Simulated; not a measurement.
# C2H6FNSi at 8 levels of theory: results, times and hardware

C2H6FNSi (SMILES C[SiH](F)C=N) has 11 atoms, and is taken here as neutral and with spin multiplicity 1. A run at the CCSD(T)/def2-TZVPP level (250 basis functions) needed 2.4 min, on 4 threads of an Arm Neoverse V1. Every run below took under five minutes.

Neighbour distances include: Si–F 1.61 Å, Si–C 1.85 to 1.88 Å, C–N 1.27 Å, Si–H 1.49 Å. Single points, computed with an electronic-structure code. Hardware for each run: 4 threads of an Arm Neoverse V1.

| Method | Basis | Energy (hartree) | Correlation energy (hartree) | HOMO–LUMO gap (eV) | Dipole (D) | Wall time | Notes |
| --- | --- | --- | --- | --- | --- | --- | --- |
| PBE-D4 | def2-TZVPP (250 functions) | −523.65657 | – | 3.69 | 2.58 | 2.3 s | also forces |
| r²SCAN-D4 | def2-TZVPP (250 functions) | −523.92635 | – | 4.16 | 2.65 | 4.4 s | also forces |
| B3LYP-D4 | def2-TZVPP (250 functions) | −524.11227 | – | 5.77 | 2.70 | 3.9 s | also forces |
| PBE0-D4 | def2-TZVPP (250 functions) | −523.69652 | – | 6.22 | – | 2.5 s |  |
| ωB97X-V | def2-TZVPP (250 functions) | −523.95126 | – | 10.97 | – | 7.0 s |  |
| B2PLYP | def2-TZVPP (250 functions) | −523.78426 | – | – | – | 5.5 s | 9 frozen orbitals |
| MP2 | def2-QZVPP (478 functions) | −523.21347 | −0.97592 | – | – | 23 s | 9 frozen orbitals |
| CCSD(T) | def2-TZVPP (250 functions) | −523.19818 | −0.98085 | – | – | 2.4 min | 9 frozen orbitals |

With matching settings and hardware, r²SCAN-D4/def2-TZVPP took about 1.9 times as long as PBE-D4/def2-TZVPP, and B3LYP-D4/def2-TZVPP about 1.7 times. No ratio to PBE-D4/def2-TZVPP is drawn for the other higher levels, since the runs differ in settings.

The CCSD(T)/def2-TZVPP run was launched with `dft run in.yaml --threads 4 --pin off --events-out ev --progress --plain --max-ram 10444MiB`.

Times are wall-clock times, each measured once on a host shared with other jobs, which makes it rough. The program was a development build of December 2026, and later builds may differ in speed. Unless noted, its times include a search for a lower state from other starts. The results hold for the settings shown, and need not be converged.
